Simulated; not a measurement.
# What HF and r²SCAN cost for Si2SbH7O

Si2SbH7O (SMILES [SiH3]O[SiH-][SbH3+]) has 11 atoms, and is taken here as neutral and with spin multiplicity 1. A run at the r²SCAN-D4/def2-SVP level (111 basis functions) needed 2.1 s, on 2 threads of an Intel Xeon Platinum 8259CL (Cascade Lake). Every run below took under ten seconds.

Neighbour distances: Si–Sb 2.64 Å, Si–O 1.61 to 1.64 Å, Sb–H 1.67 to 1.73 Å, Si–H 1.46 to 1.51 Å. Single points, run with an electronic-structure code. Hardware for each run: 2 threads of an Intel Xeon Platinum 8259CL (Cascade Lake).

| Method | Basis | Energy (hartree) | HOMO–LUMO gap (eV) | Wall time | Notes |
| --- | --- | --- | --- | --- | --- |
| r²SCAN-D4 | def2-SVP (111 functions) | −898.39564 | 2.60 | 2.1 s | no search from other starts; core potential |
| HF | STO-3G (57 functions) | −6900.42197 | – | 0.64 s |  |

No cost ratio is given, since the runs differ in settings.

The r²SCAN-D4/def2-SVP run was launched with `dft run input.yaml --threads 2 --pin off --max-ram 4350MiB --events-out events.jsonl --progress --plain --runs-dir runs`.

Each time is the wall time of a single run on a host shared with other jobs, which makes it rough. The program was a development build of December 2026, and later builds may differ in speed. Unless noted, its times include a search for a lower state from other starts. Results belong to these settings; their convergence is not shown here.
